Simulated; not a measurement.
# How long does CCSD(T) take for CoCl2?

CoCl2 has 3 atoms, and is taken here as neutral and with spin multiplicity 6, which need not be its ground state. A run at the CCSD(T)/def2-TZVPP level (148 basis functions) finished in 23 s, on 4 threads of an Arm Neoverse V1, building on an earlier run. Every run below took under a minute.

Neighbour distances: Co–Cl 2.13 Å. Single points, run with an electronic-structure code. Settings: unrestricted. Hardware for each run: 4 threads of an Arm Neoverse V1.

| Method | Basis | Energy (hartree) | Correlation energy (hartree) | Wall time | Notes |
| --- | --- | --- | --- | --- | --- |
| BLYP-D4 | def2-TZVP (119 functions) | −2303.26870 | – | 3.7 s | no search from other starts; started from an earlier run |
| PBE-D4 | def2-TZVP (119 functions) | −2302.57974 | – | 3.7 s | no search from other starts; started from an earlier run |
| r²SCAN-D4 | def2-TZVP (119 functions) | −2303.11561 | – | 10 s | no search from other starts; started from an earlier run |
| HF | STO-3G (36 functions) | −2275.78201 | – | 0.20 s | no search from other starts |
| HSE06-D4 | def2-TZVP (119 functions) | −2302.61561 | – | 4.6 s | no search from other starts; started from an earlier run |
| PBE0-D4 | def2-TZVP (119 functions) | −2302.63588 | – | 7.0 s | started from an earlier run |
| ωB97X-V | def2-TZVP (119 functions) | −2302.85411 | – | 11 s | no search from other starts; started from an earlier run |
| B2PLYP | def2-TZVP (119 functions) | −2302.68207 | – | 5.5 s | 15 frozen orbitals; no search from other starts; started from an earlier run |
| MP2 | def2-TZVP (119 functions) | −2301.22071 | −0.81362 | 1.8 s | 15 frozen orbitals; no search from other starts; started from an earlier run |
| RPA@PBE | def2-TZVP (119 functions) | −2301.64580 | −1.42632 | 2.7 s | 15 frozen orbitals; no search from other starts; started from an earlier run |
| CCSD(T) | def2-TZVPP (148 functions) | −2301.44245 | −1.02624 | 23 s | 15 frozen orbitals; no search from other starts; started from an earlier run |

No ratio to PBE-D4/def2-TZVP is drawn for the higher levels, because of different settings or a start from an earlier run. The T1 diagnostic reaches 0.064, so coupled cluster is less dependable here than usual.

The CCSD(T)/def2-TZVPP run was launched with `dft run in.yaml --threads 4 --pin off --events-out ev --progress --plain --max-ram 3916MiB`.

Each time is the wall time of a single run on a host shared with other jobs, which makes it rough. The times of the program are those of a development build of December 2026. Unless noted, its times include a search for a lower state from other starts. The results hold for the settings shown, and need not be converged.
